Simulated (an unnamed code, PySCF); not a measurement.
# Timings for AlBr3: CCSD(T) and more

AlBr3 (SMILES [Br][Al]([Br])[Br]) has 4 atoms, and is taken here as neutral and with spin multiplicity 1. A run at the CCSD(T)/def2-TZVPP level (186 basis functions) took 1.8 min in the unnamed code, on 4 threads of an Arm Neoverse V1.

Neighbour distances: Al–Br 2.23 Å. Single points, run with the unnamed code. Each run used 4 threads of an Arm Neoverse V1.

| Method | Basis | Energy (hartree) | Correlation energy (hartree) | HOMO–LUMO gap (eV) | Wall time | Notes |
| --- | --- | --- | --- | --- | --- | --- |
| BLYP-D4 | def2-TZVPP (186 functions) | −7965.20107 | – | 4.89 | 1.8 s |  |
| revPBE-D4 | def2-TZVPP (186 functions) | −7964.40213 | – | 5.07 | 1.8 s |  |
| B97M-V | def2-TZVPP (186 functions) | −7963.66772 | – | 5.77 | 8.5 s |  |
| r²SCAN-D4 | def2-TZVPP (186 functions) | −7965.04873 | – | 5.72 | 5.5 s | also forces |
| HSE06-D4 | def2-TZVPP (186 functions) | −7964.12176 | – | 6.32 | 4.3 s |  |
| PBE0-D4 | def2-TZVPP (186 functions) | −7964.11411 | – | 7.09 | 3.8 s |  |
| r²SCANh-D4 | def2-TZVPP (186 functions) | −7965.04601 | – | 6.45 | 7.5 s |  |
| B2PLYP | def2-TZVPP (186 functions) | −7963.85214 | – | – | 6.0 s | 32 frozen orbitals |
| MP2 | def2-QZVPP (337 functions) | −7961.39941 | −1.84507 | – | 17 s | 32 frozen orbitals |
| RPA@PBE | def2-TZVPP (186 functions) | −7960.65485 | −1.31216 | – | 4.2 s | 32 frozen orbitals |
| CCSD(T) | def2-TZVPP (186 functions) | −7960.32959 | −0.92986 | – | 1.8 min | 32 frozen orbitals |

At the same numerical settings on the same kind of machine, B2PLYP/def2-TZVPP took about 3.3 times as long as BLYP-D4/def2-TZVPP, RPA@PBE/def2-TZVPP about 2.3 times and CCSD(T)/def2-TZVPP about 61 times. No ratio to BLYP-D4/def2-TZVPP is drawn for r²SCAN-D4/def2-TZVPP or MP2/def2-QZVPP, since the runs differ in settings.

Neighbour distances: Al–Br 2.23 Å. Single points, computed with PySCF 2.14.0 (with in-house routines). Settings: def2-TZVP (181 functions); density fitting. Hardware for each run: 1 thread of an Arm Neoverse N1.

| Method | Energy (hartree) | HOMO–LUMO gap (eV) | Dipole (D) |
| --- | --- | --- | --- |
| PBE-D3(BJ) | −7963.82011 | 4.95 | 0.03 |
| r²SCAN-D3(BJ) | −7965.04834 | 5.68 | 0.04 |
| HF | −7959.39928 | 12.95 | 0.04 |
| B3LYP-D3(BJ) | −7965.22657 | 6.52 | 0.04 |

The CCSD(T)/def2-TZVPP run was launched with `dft run in.yaml --threads 4 --pin off --events-out ev --progress --plain --max-ram 10444MiB`.

Times are wall-clock times, each measured once on a host shared with other jobs, which makes it rough. The times of the unnamed code are those of a development build of December 2026. Unless noted, its times include a search for a lower state from other starts. The results hold for the settings shown, and need not be converged.
